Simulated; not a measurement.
# The cost of calculations on CHBGe

CHBGe has 4 atoms, and is taken here with a charge of +1 and with spin multiplicity 2. A run at the CCSDT(Q)/cc-pVDZ level (60 basis functions) finished in 80 s, on 1 thread of an Arm Neoverse V1. Every run below took under five minutes.

Neighbour distances: Ge–C 1.70 Å, B–C 1.48 Å, Ge–H 1.53 Å. Single points, computed with an electronic-structure code.

| Method | Basis | Energy (hartree) | Correlation energy (hartree) | Wall time | Hardware | Notes |
| --- | --- | --- | --- | --- | --- | --- |
| PBE | cc-pVDZ (60 functions) | −2139.61455 | – | 2.0 s | 1 thread, Arm Neoverse V1 | unrestricted |
| r²SCAN | cc-pVDZ (60 functions) | −2139.96578 | – | 8.0 s | 1 thread, Arm Neoverse V1 | unrestricted |
| HF | cc-pVDZ (60 functions) | −2137.99093 | – | 6.0 s | 1 thread, Arm Neoverse V1 | unrestricted |
| B3LYP | cc-pVDZ (60 functions) | −2140.06055 | – | 2.8 s | 1 thread, Arm Neoverse V1 | unrestricted |
| PBE0 | cc-pVDZ (60 functions) | −2139.66658 | – | 3.0 s | 1 thread, Arm Neoverse V1 | unrestricted |
| ωB97M-V | cc-pVDZ (60 functions) | −2139.87002 | – | 13 s | 1 thread, Arm Neoverse V1 | unrestricted |
| B2PLYP | cc-pVDZ (60 functions) | −2139.53301 | – | 8.5 s | 1 thread, Arm Neoverse V1 | 16 frozen orbitals; unrestricted |
| MP2 | cc-pVDZ (60 functions) | −2138.26552 | −0.27741 | 9.0 s | 1 thread, Arm Neoverse V1 | 11 frozen orbitals; restricted open-shell; also forces |
| RPA@PBE | cc-pVDZ (60 functions) | −2138.39601 | −0.44350 | 4.3 s | 1 thread, Arm Neoverse V1 | 16 frozen orbitals; unrestricted |
| MRCISD+Q(9,9) | cc-pVDZ (60 functions) | −2138.28003 | – | 19 s | 1 thread, Arm Neoverse V1 | frozen core; restricted open-shell |
| CCSD(T) | cc-pVDZ (60 functions) | −2138.28153 | −0.29060 | 26 s | 1 thread, Arm Neoverse V1 | 16 frozen orbitals; unrestricted |
| CCSD(T) | cc-pVTZ (117 functions) | −2138.41312 | −0.34084 | 14 s | 1 × NVIDIA H100 + 2 threads, AMD EPYC 7R13 (Zen 3) | 16 frozen orbitals; restricted open-shell; also forces |
| CCSDT | 6-31G (49 functions) | −2137.86596 | −0.22062 | 38 s | 1 thread, Arm Neoverse V1 | 16 frozen orbitals; unrestricted |
| CCSDT(Q) | cc-pVDZ (60 functions) | −2138.28489 | −0.29395 | 80 s | 1 thread, Arm Neoverse V1 | 16 frozen orbitals; unrestricted |

No ratio to PBE/cc-pVDZ is drawn for the higher levels, because of different hardware or settings or searches for a lower state. ⟨S²⟩ of the unrestricted determinant reaches 0.99, against 0.75 for a pure spin state. CCSDT(Q)/cc-pVDZ lies 3.36 millihartree below CCSD(T)/cc-pVDZ. The T1 diagnostic reaches 0.064, so coupled cluster is less dependable here than usual.

The CCSDT(Q)/cc-pVDZ run was launched with `dft run in.yaml --threads 1 --pin off --events-out ev --progress --plain --max-ram 2393MiB`.

Each time is the wall time of a single run on a shared host, where other jobs can slow it. Other jobs may have used the GPU too. The program was a development build of December 2026, and later builds may differ in speed. Unless noted, its times include a search for a lower state from other starts. The results hold for the settings shown, and need not be converged.
